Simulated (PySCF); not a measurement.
C7H11N3 at 2 levels of theory: results, times and hardware

C7H11N3 (SMILES C=Cc1nn[nH]c1C(C)C) has 21 atoms, and is taken here as neutral and with spin multiplicity 1. An NMR calculation at the PBE0/pcSseg-1 level (225 basis functions) needed 42 s in PySCF, on 1 thread of an Arm Neoverse V1. Every run below took under a minute.

Neighbour distances include: N–N 1.28 to 1.33 Å, C–N 1.36 to 1.37 Å, C–C 1.34 to 1.53 Å, N–H 1.01 Å. NMR calculations, computed with PySCF 2.14.0 (with in-house routines). Settings: pcSseg-1 (225 functions); density fitting. Each one ran with 1 thread of an Arm Neoverse V1.

Method   Mean C shielding (ppm)  Mean H shielding (ppm)  HOMO–LUMO gap (eV)  Wall time  Notes
PBE0     96.6                    27.45                   6.06                42 s       continuum solvent, water
ωB97X-D  96.5                    27.77                   9.60                53 s

No ratio is drawn from the two times, since the runs differ in settings.

Each time is the wall time of a single run on a host shared with other jobs, which makes it rough. Results belong to these settings; their convergence is not shown here.
